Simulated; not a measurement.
# The cost of calculations on C5H7ClSi

C5H7ClSi (SMILES [SiH3]C1=CC(Cl)C=C1) has 14 atoms, and is taken here as neutral and with spin multiplicity 1. A run at the r²SCAN-D4/def2-SVP level (141 basis functions) finished in 9.9 s, on 2 threads of an AMD EPYC (Zen 3). Every run below took under a minute.

Neighbour distances include: C–Cl 1.79 Å, Si–C 1.88 Å, C–C 1.33 to 1.50 Å, Si–H 1.46 to 1.47 Å. Single points, run with an electronic-structure code. Each run used 2 threads of an AMD EPYC (Zen 3).

| Method | Basis | Energy (hartree) | HOMO–LUMO gap (eV) | Wall time | Notes |
| --- | --- | --- | --- | --- | --- |
| r²SCAN-D4 | def2-SVP (141 functions) | −943.83715 | 3.51 | 9.9 s | no search from other starts |
| HF | STO-3G (50 functions) | −931.23995 | – | 2.0 s |  |

No cost ratio is given, since the runs differ in settings.

The r²SCAN-D4/def2-SVP run was launched with `dft run input.yaml --threads 2 --pin off --max-ram 5220MiB --events-out events.jsonl --progress --plain --runs-dir runs`.

Each time is the wall time of a single run on a shared host, where other jobs can slow it. The program was a development build of December 2026, and later builds may differ in speed. Unless noted, its times include a search for a lower state from other starts. Results belong to these settings; their convergence is not shown here.
